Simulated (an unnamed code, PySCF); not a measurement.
# Timings for C6H11P: r²SCAN, CCSD(T) and more

C6H11P (SMILES CCC1=CCPC1) has 18 atoms, and is taken here as neutral and with spin multiplicity 1. A run at the CCSD(T)/def2-SVP level (157 basis functions) needed 38 s in the unnamed code, on 4 threads of an Arm Neoverse V1.

Neighbour distances: C–P 1.87 to 1.88 Å, C–C 1.34 to 1.53 Å, P–H 1.43 Å, C–H 1.10 to 1.11 Å. Single points, run with the unnamed code. Hardware for each run: 4 threads of an Arm Neoverse V1.

| Method | Basis | Energy (hartree) | Correlation energy (hartree) | Wall time | Notes |
| --- | --- | --- | --- | --- | --- |
| MP2 | def2-TZVPP (382 functions) | −575.59300 | −1.16284 | 12 s | 11 frozen orbitals |
| CCSD(T) | def2-SVP (157 functions) | −575.12693 | −1.06838 | 38 s | 11 frozen orbitals |

No ratio is drawn from the two times, since the runs differ in settings.

Another geometry was used too. Neighbour distances: C–P 1.86 to 1.87 Å, C–C 1.33 to 1.53 Å, P–H 1.41 Å, C–H 1.08 to 1.10 Å. TDDFT calculation with polarisability and fields on a grid, run with PySCF 2.14.0 (with in-house routines). Settings: def2-SVPD (232 functions); density fitting; PBE0 (6 singlets and 2 triplets). Result: lowest singlet excitation 5.76 eV, HOMO–LUMO gap 6.91 eV.

Another geometry was used too. Neighbour distances: C–P 1.86 to 1.87 Å, C–C 1.32 to 1.53 Å, P–H 1.41 Å, C–H 1.08 to 1.10 Å. Single point, run with the unnamed code. Settings: def2-SVP (157 functions); no search from other starts. r²SCAN-D4 took 2.2 s on 4 threads of an Arm Neoverse V1. Result: energy −576.14681 hartree.

The CCSD(T)/def2-SVP run was launched with `dft run input.yaml --threads 4 --pin off --max-ram 7830MiB --events-out events.jsonl --progress --plain --runs-dir runs`.

Times are wall-clock times, each measured once on a shared host, where other jobs can slow it. The times of the unnamed code are those of a development build of December 2026. Unless noted, its times include a search for a lower state from other starts. Results belong to these settings; their convergence is not shown here.
